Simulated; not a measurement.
# C6H3NOSe at 3 levels of theory: results, times and hardware

C6H3NOSe (SMILES N#Cc1c[se]c(C=O)c1) has 12 atoms, and is taken here as neutral and with spin multiplicity 1. A run at the CCSD(T)/def2-SVP level (159 basis functions) needed 2.2 min, on 2 threads of an Arm Neoverse V2. Every run below took under five minutes.

Neighbour distances include: C–Se 1.84 to 1.88 Å, C–O 1.21 Å, C–N 1.17 Å, C–C 1.38 to 1.46 Å. Single points, run with an electronic-structure code. Each one ran with 2 threads of an Arm Neoverse V2.
- MP2 (def2-TZVPP, 338 functions; 17 frozen orbitals): 27 s; energy −2759.81655 hartree, correlation energy −1.61549 hartree
- CCSD(T) (def2-SVP, 159 functions; 17 frozen orbitals): 2.2 min; energy −2758.90951 hartree, correlation energy −1.41705 hartree

No cost ratio is given, since the runs differ in settings.

Another geometry was used too. Neighbour distances include: C–Se 1.83 to 1.88 Å, C–O 1.20 Å, C–N 1.15 Å, C–C 1.37 to 1.45 Å. Single point, computed with an electronic-structure code. Settings: def2-SVP (159 functions); no search from other starts. r²SCAN-D4 took 4.5 s on 2 threads of an Arm Neoverse V2. Result: energy −2761.16565 hartree, HOMO–LUMO gap 3.22 eV.

The CCSD(T)/def2-SVP run was launched with `dft run input.yaml --threads 2 --pin off --max-ram 5220MiB --events-out events.jsonl --progress --plain --runs-dir runs`.

Times are wall-clock times, each measured once on a host shared with other jobs, which makes it rough. The times of the program are those of a development build of December 2026. Unless noted, its times include a search for a lower state from other starts. The results hold for the settings shown, and need not be converged.
